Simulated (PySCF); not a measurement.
What BLYP and PBE0 cost for C7H11Cl

C7H11Cl (SMILES CC12CC1CCC2Cl) has 19 atoms, and is taken here as neutral and with spin multiplicity 1. An NMR calculation at the PBE0/pcSseg-1 level (198 basis functions) needed 63 s in PySCF, on 1 thread of an Arm Neoverse N1. Every run below took under five minutes.

Neighbour distances: C–Cl 1.80 Å, C–C 1.50 to 1.53 Å, C–H 1.08 to 1.09 Å. NMR calculations, computed with PySCF 2.14.0 (with in-house routines). Settings: density fitting. Each one ran with 1 thread of an Arm Neoverse N1.

Method  Basis                         Mean C shielding (ppm)  Mean H shielding (ppm)  HOMO–LUMO gap (eV)  Wall time  Notes
BLYP    pcSseg-1 (198 functions)      141.0                   30.10                   6.43                78 s
PBE0    pcSseg-1 (198 functions)      152.8                   30.07                   8.78                63 s       also field gradients
WP04    ANO-RCC-VDZP (171 functions)  145.7                   30.42                   7.68                1.7 min    also field gradients

No ratio to BLYP/pcSseg-1 is drawn for PBE0/pcSseg-1 or WP04/ANO-RCC-VDZP, since the runs differ in settings.

Times are wall-clock times, each measured once on a shared host, where other jobs can slow it. Results belong to these settings; their convergence is not shown here.
